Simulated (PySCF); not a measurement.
# The cost of calculations on C3H8N2OSi2

C3H8N2OSi2 (SMILES [SiH3]Oc1cncn1[SiH3]) has 16 atoms, and is taken here as neutral and with spin multiplicity 1. An NMR calculation at the PBE0/pcSseg-1 level (190 basis functions) finished in 27 s in PySCF, on 1 thread of an Arm Neoverse V1.

Neighbour distances include: Si–O 1.69 Å, Si–N 1.78 Å, C–O 1.34 Å, C–N 1.30 to 1.38 Å. NMR calculations, computed with PySCF 2.14.0 (with in-house routines). Settings: pcSseg-1 (190 functions); density fitting. Hardware for each run: 1 thread of an Arm Neoverse V1.

| Method | Mean C shielding (ppm) | Mean H shielding (ppm) | HOMO–LUMO gap (eV) | Wall time | Notes |
| --- | --- | --- | --- | --- | --- |
| KT3 | 59.7 | 26.06 | 4.06 | 39 s |  |
| PBE0 | 51.1 | 25.87 | 6.04 | 27 s | also field gradients |

No ratio is drawn from the two times, since the runs differ in settings.

Times are wall-clock times, each measured once on a host shared with other jobs, which makes it rough. Results belong to these settings; their convergence is not shown here.
